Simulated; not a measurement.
# Ta36N59 at 3 levels of theory: results, times and hardware

The system is a supercell of composition Ta36N59 with a charge of +1 per cell. A run at the HSE06 level (95 atoms, 1×1×1 k mesh) took 94 s, on 8 threads of an Intel Xeon 6975P-C (Granite Rapids), building on an earlier run. Every run below took under five minutes.

Cell: 95 atoms, edges of 11.632, 10.924 and 10.235 Å, angles of 90°, 90° and 110.8°, 12.80 Å³ per atom. Single points with forces, computed with an electronic-structure code. Settings: no spin polarisation. Each run used 8 threads of an Intel Xeon 6975P-C (Granite Rapids).
- PBEsol (plane waves to 420 eV with PAW (an earlier set); 2×2×2 shifted mesh; started from an earlier run; also populations and analysis of states): 48 s; gap 1.00 eV, largest force 0.294 eV/Å
- r²SCAN (plane waves to 500 eV with PAW (an earlier set); 1×1×1 mesh): 11 s; gap 0.93 eV, largest force 0.220 eV/Å
- HSE06 (plane waves to 420 eV with PAW (an earlier set); 1×1×1 mesh; started from an earlier run; also populations and analysis of states): 94 s; gap 1.44 eV, largest force 0.262 eV/Å

No ratio to PBEsol is drawn for r²SCAN or HSE06, since the runs differ in settings.

The HSE06 run was launched with `dft run input.yaml --threads 8 --pin off --max-ram 19783MiB --backend cpu --events-out ev --progress --plain --runs-dir out`.

Times are wall-clock times, each measured once on a shared host, where other jobs can slow it. The times of the program are those of a development build of December 2026. Gaps lie between the cell's highest filled and lowest empty level on the k mesh. Results belong to these settings; their convergence is not shown here.
